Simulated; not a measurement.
# Timings for C2H8NZn: PBE, CCSD(T) and more

C2H8NZn has 12 atoms, and is taken here as neutral and with spin multiplicity 2. A run at the CCSD(T)/def2-TZVPP level (269 basis functions) finished in 21 s, on one NVIDIA H100 GPU and 4 threads of an AMD EPYC 7R13 (Zen 3).

Neighbour distances: Zn–C 1.94 Å, N–H 1.03 Å, C–H 1.09 Å. No bond of normal length joins C2H6Zn and NH2, which come within 2.45 Å. The geometry need not be a minimum. Single points, computed with an electronic-structure code. Settings: unrestricted.

| Method | Basis | Energy (hartree) | Correlation energy (hartree) | Wall time | Hardware | Notes |
| --- | --- | --- | --- | --- | --- | --- |
| BLYP-D4 | def2-TZVPP (269 functions) | −1915.17536 | – | 4.1 s | 4 threads, AMD EPYC 7R13 (Zen 3) |  |
| PBE-D4 | def2-TZVPP (269 functions) | −1914.69479 | – | 3.8 s | 4 threads, AMD EPYC 7R13 (Zen 3) |  |
| B97M-V | def2-TZVPP (269 functions) | −1914.78030 | – | 13 s | 4 threads, AMD EPYC 7R13 (Zen 3) |  |
| r²SCAN-D4 | def2-TZVPP (269 functions) | −1915.05104 | – | 7.5 s | 4 threads, AMD EPYC 7R13 (Zen 3) |  |
| HF | STO-3G (41 functions) | −1890.53084 | – | 11 s | 4 threads, AMD EPYC 7R13 (Zen 3) |  |
| B3LYP-D4 | def2-TZVPP (269 functions) | −1915.21878 | – | 6.5 s | 4 threads, AMD EPYC 7R13 (Zen 3) |  |
| PBE0-D4 | def2-TZVPP (269 functions) | −1914.73209 | – | 7.5 s | 4 threads, AMD EPYC 7R13 (Zen 3) |  |
| ωB97M-V | def2-TZVPP (269 functions) | −1914.96289 | – | 14 s | 4 threads, AMD EPYC 7R13 (Zen 3) |  |
| PBE-QIDH | def2-TZVPP (269 functions) | −1914.46148 | – | 9.5 s | 4 threads, AMD EPYC 7R13 (Zen 3) | 12 frozen orbitals |
| MP2 | def2-QZVPP (511 functions) | −1913.82338 | −1.14646 | 11 s | 1 × NVIDIA H100 + 4 threads, AMD EPYC 7R13 (Zen 3) | 12 frozen orbitals |
| RPA@PBE | def2-TZVPP (269 functions) | −1914.17692 | −1.61601 | 15 s | 4 threads, AMD EPYC 7R13 (Zen 3) | 12 frozen orbitals |
| CCSD(T) | def2-TZVPP (269 functions) | −1913.73532 | −1.10656 | 21 s | 1 × NVIDIA H100 + 4 threads, AMD EPYC 7R13 (Zen 3) | 12 frozen orbitals |

No ratio to PBE-D4/def2-TZVPP is drawn for the higher levels, because of different hardware or settings or searches for a lower state. ⟨S²⟩ of the unrestricted determinant reaches 2.85, against 0.75 for a pure spin state.

Neighbour distances at the start: Zn–C 1.93 to 1.96 Å, N–H 1.09 to 1.10 Å, C–H 0.90 to 1.12 Å. No bond of normal length joins C2H6Zn and NH2, which come within 1.77 Å. Geometry optimisation, computed with an electronic-structure code. Settings: def2-TZVP (189 functions); unrestricted. PBE0-D4 took 44 s on one NVIDIA H100 GPU and 4 threads of an AMD EPYC 7R13 (Zen 3). Result: energy −1914.72763 hartree, dipole 1.81 D.

The CCSD(T)/def2-TZVPP run was launched with `dft run in.yaml --threads 4 --pin off --events-out ev --progress --plain --max-ram 66560MiB --backend cuda --devices 0, --max-vram 37GiB`.

Each time is the wall time of a single run on a shared host, where other jobs can slow it. Other jobs may have used the GPU too. The times of the program are those of a development build of December 2026. Unless noted, its times include a search for a lower state from other starts. Results belong to these settings; their convergence is not shown here.
